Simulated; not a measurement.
# The cost of calculations on C4H5NOSe

C4H5NOSe (SMILES Cc1n[se]cc1O) has 12 atoms, and is taken here as neutral and with spin multiplicity 1. A run at the CCSD(T)/def2-SVP level (141 basis functions) finished in 38 s, on 4 threads of an Arm Neoverse V1. Every run below took under a minute.

Neighbour distances include: N–Se 1.82 Å, C–Se 1.85 Å, C–O 1.36 Å, C–N 1.31 Å. Single points, run with an electronic-structure code. Each one ran with 4 threads of an Arm Neoverse V1.

| Method | Basis | Energy (hartree) | Correlation energy (hartree) | Wall time | Notes |
| --- | --- | --- | --- | --- | --- |
| MP2 | def2-TZVPP (304 functions) | −2684.97051 | −1.36198 | 9.9 s | 15 frozen orbitals |
| CCSD(T) | def2-SVP (141 functions) | −2684.16979 | −1.19267 | 38 s | 15 frozen orbitals |

No cost ratio is given, since the runs differ in settings.

Another geometry was used too. Neighbour distances include: N–Se 1.78 Å, C–Se 1.84 Å, C–O 1.36 Å, C–N 1.30 Å. Single point, run with an electronic-structure code. Settings: def2-SVP (141 functions); no search from other starts. r²SCAN-D4 took 2.2 s on 4 threads of an Arm Neoverse V1. Result: energy −2686.27351 hartree.

The CCSD(T)/def2-SVP run was launched with `dft run input.yaml --threads 4 --pin off --max-ram 7830MiB --events-out events.jsonl --progress --plain --runs-dir runs`.

Each time is the wall time of a single run on a host shared with other jobs, which makes it rough. The times of the program are those of a development build of December 2026. Unless noted, its times include a search for a lower state from other starts. The results hold for the settings shown, and need not be converged.
